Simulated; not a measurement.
# What PBE and PBE0 cost for Ta2O2

Ta2O2 has 4 atoms, and is taken here as neutral and with spin multiplicity 3, which need not be its ground state. A run at the PBE0-D4/def2-TZVP level (142 basis functions) finished in 6.0 s, on 4 threads of an AMD EPYC 7B13 (Zen 3). Every run below took under a minute.

Neighbour distances: Ta–Ta 2.38 Å, Ta–O 1.91 Å. Single points, computed with an electronic-structure code. Settings: def2-TZVP (142 functions); unrestricted; no search from other starts; core potential. Each run used 4 threads of an AMD EPYC 7B13 (Zen 3).
- PBE-D4 (started from an earlier run): 2.3 s; energy −264.46072 hartree
- r²SCAN-D4 (started from an earlier run): 13 s; energy −264.51576 hartree
- PBE0-D4: 6.0 s; energy −264.33719 hartree

No ratio to PBE-D4 is drawn for r²SCAN-D4 or PBE0-D4, because of different settings or a start from an earlier run.

The PBE0-D4 run was launched with `dft run in.yaml --threads 4 --pin off --events-out ev --progress --plain --max-ram 3916MiB`.

Times are wall-clock times, each measured once on a host shared with other jobs, which makes it rough. The times of the program are those of a development build of December 2026. The results hold for the settings shown, and need not be converged.
